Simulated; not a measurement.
# What PBE and CCSD(T) cost for C2HFN2

C2HFN2 has 6 atoms, and is taken here as neutral and with spin multiplicity 1. A run at the CCSD(T)/def2-TZVPP level (169 basis functions) finished in 52 s, on 2 threads of an Arm Neoverse V1. Every run below took under a minute.

Neighbour distances: C–F 1.33 Å, N–N 1.65 Å, C–N 1.38 to 1.44 Å, C–H 1.08 Å. Single points, computed with an electronic-structure code. Each run used 2 threads of an Arm Neoverse V1.

| Method | Basis | Energy (hartree) | Correlation energy (hartree) | HOMO–LUMO gap (eV) | Dipole (D) | Wall time | Notes |
| --- | --- | --- | --- | --- | --- | --- | --- |
| BLYP-D4 | def2-TZVPP (169 functions) | −286.03341 | – | 3.34 | – | 1.6 s |  |
| revPBE-D4 | def2-TZVPP (169 functions) | −286.01715 | – | 3.41 | – | 1.6 s |  |
| B97M-V | def2-TZVPP (169 functions) | −286.03086 | – | 4.34 | – | 7.0 s |  |
| r²SCAN-D4 | def2-TZVPP (169 functions) | −285.93347 | – | 3.97 | 2.47 | 4.3 s | also forces |
| HSE06-D4 | def2-TZVPP (169 functions) | −285.75525 | – | 5.34 | – | 2.5 s |  |
| PBE0-D4 | def2-TZVPP (169 functions) | −285.76831 | – | 6.14 | – | 2.3 s |  |
| r²SCANh-D4 | def2-TZVPP (169 functions) | −285.91404 | – | 5.00 | – | 4.2 s |  |
| PBE-QIDH | def2-TZVPP (169 functions) | −285.71780 | – | – | – | 4.7 s | 5 frozen orbitals |
| MP2 | def2-QZVPP (315 functions) | −285.58353 | −1.00490 | – | – | 15 s | 5 frozen orbitals |
| RPA@PBE | def2-TZVPP (169 functions) | −285.94028 | −1.43518 | – | – | 3.9 s | 5 frozen orbitals |
| CCSD(T) | def2-TZVPP (169 functions) | −285.55448 | −0.98798 | – | – | 52 s | 5 frozen orbitals |

On like hardware and at like settings, PBE-QIDH/def2-TZVPP took about 2.9 times as long as BLYP-D4/def2-TZVPP, RPA@PBE/def2-TZVPP about 2.4 times and CCSD(T)/def2-TZVPP about 33 times. No ratio to BLYP-D4/def2-TZVPP is drawn for r²SCAN-D4/def2-TZVPP or MP2/def2-QZVPP, since the runs differ in settings.

Neighbour distances at the start: C–F 1.34 Å, N–N 1.68 Å, C–N 1.40 to 1.45 Å, C–H 1.10 Å. Geometry optimisations, run with an electronic-structure code. Settings: def2-SVP (75 functions).

| Method | Energy (hartree) | Correlation energy (hartree) | Dipole (D) | Wall time | Hardware |
| --- | --- | --- | --- | --- | --- |
| PBE-D4 | −285.44190 | – | 2.55 | 7.6 s | 1 thread, Arm Neoverse V2 |
| PBE0-D4 | −285.43140 | – | 2.59 | 15 s | 1 thread, Arm Neoverse V2 |
| MP2 | −284.96463 | −0.75153 | – | 19 s | 1 thread, Arm Neoverse N1 |

No ratio to PBE-D4 is drawn for PBE0-D4 or MP2, because of different hardware or possibly different numbers of steps.

The CCSD(T)/def2-TZVPP run was launched with `dft run in.yaml --threads 2 --pin off --events-out ev --progress --plain --max-ram 4352MiB`.

Times are wall-clock times, each measured once on a shared host, where other jobs can slow it. The program was a development build of December 2026, and later builds may differ in speed. Unless noted, its times include a search for a lower state from other starts. Results belong to these settings; their convergence is not shown here.
